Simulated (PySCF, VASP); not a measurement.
# How long does G₀W₀@PBE0 take for AlH3?

The system is AlH3 in a periodic box. A run at the G₀W₀@PBE0 level (4 atoms, 1×1×1 k mesh) took 7.0 s in PySCF, on 2 threads of an Intel Xeon at 2.7 GHz, building on an earlier run.

Cell: 4 atoms, edges of 12.000, 11.000 and 12.000 Å, angles of 90°. Single points, run with PySCF 2.14.0. Settings: Gaussian basis cc-pvdz (all-electron); a 1×1×1 k mesh; no spin polarisation; integrals read from an earlier run. Each one ran with 2 threads of an Intel Xeon at 2.7 GHz.

| Method | Gap (eV) | Correlation energy (eV/atom) | Wall time | Notes |
| --- | --- | --- | --- | --- |
| RPA@PBE | – | −1.242 | 9.1 s | 5 frozen bands; time includes a second solve with a finite-size correction |
| G₀W₀@PBE0 | 11.01 | – | 7.0 s | 5 frozen bands |

No cost ratio is given, because of a start from an earlier run. The 11.01 eV of G₀W₀@PBE0 is a quasiparticle gap; its starting point has 6.71 eV.

Cell: 4 atoms, edges of 12.000, 11.000 and 12.000 Å, angles of 90°. Its atoms' positions may differ from those above. Single points with forces and stress, run with VASP 6.6.1. Settings: plane waves to 520 eV with PAW (Al, H); a 1×1×1 k mesh; no spin polarisation. Each run used 1 MPI rank on an Intel Xeon Platinum 8259CL (Cascade Lake).

| Method | Gap (eV) | Largest force (eV/Å) | Notes |
| --- | --- | --- | --- |
| PBE | 4.75 | 0.092 |  |
| PBE0-D3(BJ) | 6.80 | 0.058 | PRECFOCK = Fast |

The gap is 2.05 eV wider with PBE0-D3(BJ) than with PBE.

The G₀W₀@PBE0 run was launched with `OMP_NUM_THREADS=2 python -u run.py > log`.

Times are wall-clock times, each measured once on a host shared with other jobs, which makes it rough. Gaps lie between the cell's highest filled and lowest empty level on the k mesh. Results belong to these settings; their convergence is not shown here.
